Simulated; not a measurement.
# C5H9BOSi: results and run times by method

C5H9BOSi (SMILES BC1=CC=C[SiH]1OC) has 17 atoms, and is taken here as neutral and with spin multiplicity 1. A run at the CCSD(T)/def2-SVP level (161 basis functions) finished in 2.6 min, on 2 threads of an Intel Xeon at 2.5 GHz (Skylake/Cascade Lake).

Neighbour distances include: Si–O 1.66 Å, Si–C 1.87 to 1.89 Å, C–O 1.40 Å, C–C 1.35 to 1.48 Å. Single points, run with an electronic-structure code. Hardware for each run: 2 threads of an Intel Xeon at 2.5 GHz (Skylake/Cascade Lake).
- MP2 (def2-TZVPP, 385 functions; 12 frozen orbitals): 65 s; energy −584.42375 hartree, correlation energy −1.24601 hartree
- CCSD(T) (def2-SVP, 161 functions; 12 frozen orbitals): 2.6 min; energy −583.86101 hartree, correlation energy −1.12383 hartree

No ratio is drawn from the two times, since the runs differ in settings.

Another geometry was used too. Neighbour distances include: Si–O 1.63 Å, Si–C 1.89 to 1.93 Å, C–O 1.40 Å, C–C 1.34 to 1.46 Å. Single point, run with an electronic-structure code. Settings: def2-SVP (161 functions); no search from other starts. r²SCAN-D4 took 8.4 s on 2 threads of an Intel Xeon at 2.5 GHz (Skylake/Cascade Lake). Result: energy −584.96649 hartree, HOMO–LUMO gap 3.05 eV.

The CCSD(T)/def2-SVP run was launched with `dft run input.yaml --threads 2 --pin off --max-ram 5220MiB --events-out events.jsonl --progress --plain --runs-dir runs`.

Times are wall-clock times, each measured once on a host shared with other jobs, which makes it rough. The program was a development build of December 2026, and later builds may differ in speed. Unless noted, its times include a search for a lower state from other starts. Results belong to these settings; their convergence is not shown here.
